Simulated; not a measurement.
# CH2BO at 3 levels of theory: results, times and hardware

CH2BO (SMILES C=B[O-]) has 5 atoms, and is taken here with a charge of −1 and with spin multiplicity 1. A run at the CCSD(T)/def2-TZVPPD level (148 basis functions) took 13 s, on 1 thread of an Arm Neoverse V1. Every run below took under a minute.

Neighbour distances: B–O 1.25 Å, B–C 1.45 Å, C–H 1.09 Å. Single points, computed with an electronic-structure code. Each run used 1 thread of an Arm Neoverse V1.
- PBE0 (def2-TZVPD, 132 functions; also forces): 2.7 s; energy −139.32741 hartree, HOMO–LUMO gap 3.61 eV
- CCSD(T) (def2-TZVPPD, 148 functions; 3 frozen orbitals): 13 s; energy −139.21234 hartree, correlation energy −0.54468 hartree

No ratio is drawn from the two times, since the runs differ in settings. The highest filled level lies above zero in at least one run, where the extra charge is then held only by the finite basis.

Another geometry was used too. Neighbour distances: B–O 1.25 Å, B–C 1.43 Å, C–H 1.09 Å. Single point, run with an electronic-structure code. Settings: def2-SVPD (79 functions); no search from other starts. r²SCAN-D4 took 1.4 s on 1 thread of an Arm Neoverse V1. Result: energy −139.26101 hartree.

The CCSD(T)/def2-TZVPPD run was launched with `dft run input.yaml --threads 1 --pin off --max-ram 2610MiB --events-out events.jsonl --progress --plain --runs-dir runs`.

Each time is the wall time of a single run on a shared host, where other jobs can slow it. The times of the program are those of a development build of December 2026. Unless noted, its times include a search for a lower state from other starts. The results hold for the settings shown, and need not be converged.
